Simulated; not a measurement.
# What PBE and CCSD(T) cost for C2H9B7

C2H9B7 has 18 atoms, and is taken here as neutral and with spin multiplicity 1. A run at the CCSD(T)/def2-SVP level (171 basis functions) needed 45 s, on 4 threads of an Intel Xeon Platinum 8375C (Ice Lake), building on an earlier run. Every run below took under a minute.

Neighbour distances: B–C 1.61 Å, B–B 1.72 to 1.99 Å, C–H 1.09 Å, B–H 1.20 Å. Single points, computed with an electronic-structure code. Settings: no search from other starts. Each one ran with 4 threads of an Intel Xeon Platinum 8375C (Ice Lake).

| Method | Basis | Energy (hartree) | Correlation energy (hartree) | HOMO–LUMO gap (eV) | Dipole (D) | Wall time | Notes |
| --- | --- | --- | --- | --- | --- | --- | --- |
| BLYP-D4 | def2-TZVP (333 functions) | −255.60158 | – | 4.05 | – | 8.0 s | started from an earlier run |
| PBE-D4 | def2-TZVP (333 functions) | −255.36789 | – | 3.99 | 2.36 | 8.5 s | started from an earlier run; also forces |
| r²SCAN-D4 | def2-TZVP (333 functions) | −255.59176 | – | 4.33 | – | 12 s | started from an earlier run |
| HF | STO-3G (54 functions) | −250.70279 | – | 13.52 | – | 0.55 s |  |
| BHLYP-D4 | def2-TZVP (333 functions) | −255.60179 | – | 7.97 | – | 12 s | started from an earlier run |
| HSE06-D4 | def2-TZVP (333 functions) | −255.41231 | – | 5.18 | – | 12 s | started from an earlier run |
| PBE0-D4 | def2-TZVP (333 functions) | −255.43286 | – | 5.95 | – | 13 s | started from an earlier run |
| MP2 | def2-TZVP (333 functions) | −254.95826 | −1.10328 | – | – | 15 s | 9 frozen orbitals; started from an earlier run |
| CCSD(T) | def2-SVP (171 functions) | −254.64384 | −1.04332 | – | – | 45 s | 9 frozen orbitals; started from an earlier run |

No ratio to PBE-D4/def2-TZVP is drawn for the higher levels, since the runs differ in settings.

The CCSD(T)/def2-SVP run was launched with `dft run in.yaml --threads 4 --pin off --events-out ev --progress --plain --max-ram 4787MiB`.

Each time is the wall time of a single run on a host shared with other jobs, which makes it rough. The program was a development build of December 2026, and later builds may differ in speed. Results belong to these settings; their convergence is not shown here.
